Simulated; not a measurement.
# How long does r²SCAN take for ZrMnRh2?

The system is a crystal of composition ZrMnRh2. A relaxation of cell and atoms at the r²SCAN level (4 atoms, 12×12×12 k mesh) took 4.6 min, on 1 thread of an Arm Neoverse V2. Every run below took under five minutes.

Starting cell: 4 atoms, space group Fm-3m, edges of 4.484 Å, angles of 60°, 15.94 Å³ per atom. Relaxations of cell and atoms, computed with an electronic-structure code. Further output: populations. Settings: a 12×12×12 k mesh; spin-polarised. Hardware for each run: 1 thread of an Arm Neoverse V2.

| Method | Basis | Relaxed volume (Å³/atom) | Gap (eV) | Net moment (μB) | Wall time |
| --- | --- | --- | --- | --- | --- |
| PBE | PAW, 420 eV | 16.03 | none | 4.73 | 1.8 min |
| r²SCAN | PAW, 500 eV | 15.89 | none | 4.89 | 4.6 min |

No cost ratio is given, since the runs differ in settings.

The r²SCAN run was launched with `dft run input.yaml --threads 1 --pin off --max-ram 2560MiB --backend cpu --events-out ev --progress --plain --runs-dir out`.

Times are wall-clock times, each measured once on a shared host, where other jobs can slow it. The times of the program are those of a development build of December 2026. With spin, its times can include a search for a lower state. Some runs may not have reached the lowest state. Results belong to these settings; their convergence is not shown here.
